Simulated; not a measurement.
What PBE and CCSD(T) cost for ZnBH3O

ZnBH3O has 6 atoms, and is taken here with a charge of +1 and with spin multiplicity 2. A run at the CCSD(T)/def2-TZVPP level (168 basis functions) finished in 2.8 min, on 2 threads of an Arm Neoverse V1.

Neighbour distances: Zn–O 1.78 Å, Zn–B 2.04 Å, O–H 0.96 Å, B–H 1.20 Å. Single points, computed with an electronic-structure code. Settings: unrestricted. Hardware for each run: 2 threads of an Arm Neoverse V1.

Method     Basis                       Energy (hartree)  Correlation energy (hartree)  Wall time  Notes
PBE-D4     def2-TZVPP (168 functions)  −1880.53429       –                             13 s
r²SCAN-D4  def2-TZVPP (168 functions)  −1880.85339       –                             33 s
B3LYP-D4   def2-TZVPP (168 functions)  −1880.98387       –                             26 s
PBE0-D4    def2-TZVPP (168 functions)  −1880.55054       –                             15 s
ωB97M-V    def2-TZVPP (168 functions)  −1880.77014       –                             50 s
B2PLYP     def2-TZVPP (168 functions)  −1880.56108       –                             34 s       11 frozen orbitals
MP2        def2-QZVPP (304 functions)  −1879.67473       −0.84158                      99 s       11 frozen orbitals
CCSD(T)    def2-TZVPP (168 functions)  −1879.57613       −0.78994                      2.8 min    11 frozen orbitals

No ratio to PBE-D4/def2-TZVPP is drawn for the higher levels, because of different settings or searches for a lower state.

The CCSD(T)/def2-TZVPP run was launched with:
    dft run in.yaml --threads 2 --pin off --events-out ev --progress --plain --max-ram 4352MiB

Times are wall-clock times, each measured once on a host shared with other jobs, which makes it rough. The times of the program are those of a development build of December 2026. Unless noted, its times include a search for a lower state from other starts. The results hold for the settings shown, and need not be converged.
